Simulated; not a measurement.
# How long does CCSD(T) take for C4H6F2SeSi?

C4H6F2SeSi (SMILES F[Si]1(F)C=CCC[Se]1) has 14 atoms, and is taken here as neutral and with spin multiplicity 1. A run at the CCSD(T)/def2-SVP level (164 basis functions) needed 80 s, on 4 threads of an Arm Neoverse V2. Every run below took under five minutes.

Neighbour distances include: Si–Se 2.25 Å, C–Se 2.00 Å, Si–F 1.62 Å, Si–C 1.84 Å. Single points, computed with an electronic-structure code. Each one ran with 4 threads of an Arm Neoverse V2.
- MP2 (def2-TZVPP, 360 functions; 20 frozen orbitals): 16 s; energy −3044.47446 hartree, correlation energy −1.53504 hartree
- CCSD(T) (def2-SVP, 164 functions; 20 frozen orbitals): 80 s; energy −3043.41493 hartree, correlation energy −1.31365 hartree

No cost ratio is given, since the runs differ in settings.

Another geometry was used too. Neighbour distances include: Si–Se 2.24 Å, C–Se 1.99 Å, Si–F 1.60 Å, Si–C 1.87 Å. Single point, run with an electronic-structure code. Settings: def2-SVP (164 functions); no search from other starts. r²SCAN-D4 took 2.8 s on 4 threads of an Arm Neoverse V2. Result: energy −3046.05396 hartree.

The CCSD(T)/def2-SVP run was launched with `dft run input.yaml --threads 4 --pin off --max-ram 7830MiB --events-out events.jsonl --progress --plain --runs-dir runs`.

Times are wall-clock times, each measured once on a host shared with other jobs, which makes it rough. The program was a development build of December 2026, and later builds may differ in speed. Unless noted, its times include a search for a lower state from other starts. Results belong to these settings; their convergence is not shown here.
